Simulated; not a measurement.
How long does HSE06 take for Si16C15N?

The system is a supercell of composition Si16C15N with a charge of −1 per cell. A run at the HSE06 level (32 atoms, 1×1×1 shifted k mesh) took 12 s, on 8 threads of an Arm Neoverse V2, building on an earlier run. Every run below took under a minute.

Cell: 32 atoms, edges of 6.188, 6.188 and 10.129 Å, angles of 90°, 90° and 120°, 10.50 Å³ per atom. Single points with forces, run with an electronic-structure code. Settings: a 1×1×1 shifted k mesh; no spin polarisation. Hardware for each run: 8 threads of an Arm Neoverse V2.

Method  Basis                         Gap (eV)  Largest force (eV/Å)  Wall time  Notes
LDA     PAW (an earlier set), 420 eV  1.17      0.198                 1.6 s
PBE     PAW (an earlier set), 550 eV  1.23      0.027                 2.0 s
r²SCAN  PAW (an earlier set), 500 eV  1.49      0.277                 2.8 s
HSE06   PAW (an earlier set), 420 eV  1.96      0.193                 12 s       started from an earlier run; also populations and analysis of states

No ratio to PBE is drawn for r²SCAN or HSE06, since the runs differ in settings. The gap is 0.79 eV wider with HSE06 than with LDA. At one k point in this cell, the results of HSE06 may be off.

The HSE06 run was launched with:
    dft run input.yaml --threads 8 --pin off --max-ram 19783MiB --backend cpu --events-out ev --progress --plain --runs-dir out

Times are wall-clock times, each measured once on a shared host, where other jobs can slow it. The program was a development build of December 2026, and later builds may differ in speed. Gaps lie between the cell's highest filled and lowest empty level on the k mesh. The 1×1×1 mesh is coarse, and a denser one would cost more. Results belong to these settings; their convergence is not shown here.
